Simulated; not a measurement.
# What HF and r²SCAN cost for Si3H4

Si3H4 has 7 atoms, and is taken here as neutral and with spin multiplicity 1. A run at the r²SCAN-D4/def2-SVP level (74 basis functions) needed 1.2 s, on 2 threads of an Arm Neoverse V1.

Neighbour distances: Si–Si 2.29 Å, Si–H 1.50 to 1.51 Å. Single points, run with an electronic-structure code. Each one ran with 2 threads of an Arm Neoverse V1.

| Method | Basis | Energy (hartree) | Wall time | Notes |
| --- | --- | --- | --- | --- |
| r²SCAN-D4 | def2-SVP (74 functions) | −870.36910 | 1.2 s | no search from other starts |
| HF | STO-3G (31 functions) | −858.98420 | 0.10 s |  |

No cost ratio is given, since the runs differ in settings.

The r²SCAN-D4/def2-SVP run was launched with `dft run input.yaml --threads 2 --pin off --max-ram 4350MiB --events-out events.jsonl --progress --plain --runs-dir runs`.

Times are wall-clock times, each measured once on a shared host, where other jobs can slow it. The times of the program are those of a development build of December 2026. Unless noted, its times include a search for a lower state from other starts. Results belong to these settings; their convergence is not shown here.
